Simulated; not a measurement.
# As5: results and run times by method

As5 has 5 atoms, and is taken here with a charge of +1 and with spin multiplicity 5, which need not be its ground state. A run at the MP2/def2-TZVP level (240 basis functions) took 21 s, on 4 threads of an Arm Neoverse V2, building on an earlier run. Every run below took under a minute.

Neighbour distances: As–As 2.50 to 2.82 Å. Single points, run with an electronic-structure code. Settings: unrestricted; no search from other starts. Each run used 4 threads of an Arm Neoverse V2.

| Method | Basis | Energy (hartree) | Correlation energy (hartree) | Wall time | Notes |
| --- | --- | --- | --- | --- | --- |
| BLYP-D4 | def2-TZVP (240 functions) | −11179.44859 | – | 8.5 s | started from an earlier run |
| PBE-D4 | def2-TZVP (240 functions) | −11177.51976 | – | 7.5 s | started from an earlier run |
| r²SCAN-D4 | def2-TZVP (240 functions) | −11179.12321 | – | 21 s | started from an earlier run |
| HF | STO-3G (90 functions) | −11046.38114 | – | 1.9 s |  |
| PBE0-D4 | def2-TZVP (240 functions) | −11177.82155 | – | 18 s | started from an earlier run |
| MP2 | def2-TZVP (240 functions) | −11172.02288 | −1.20420 | 21 s | 45 frozen orbitals; started from an earlier run |

No ratio to PBE-D4/def2-TZVP is drawn for r²SCAN-D4/def2-TZVP, PBE0-D4/def2-TZVP or MP2/def2-TZVP, because of a start from an earlier run. ⟨S²⟩ of the unrestricted determinant reaches 6.20, against 6.00 for a pure spin state.

The MP2/def2-TZVP run was launched with `dft run in.yaml --threads 4 --pin off --events-out ev --progress --plain --max-ram 4787MiB`.

Each time is the wall time of a single run on a shared host, where other jobs can slow it. The times of the program are those of a development build of December 2026. The results hold for the settings shown, and need not be converged.
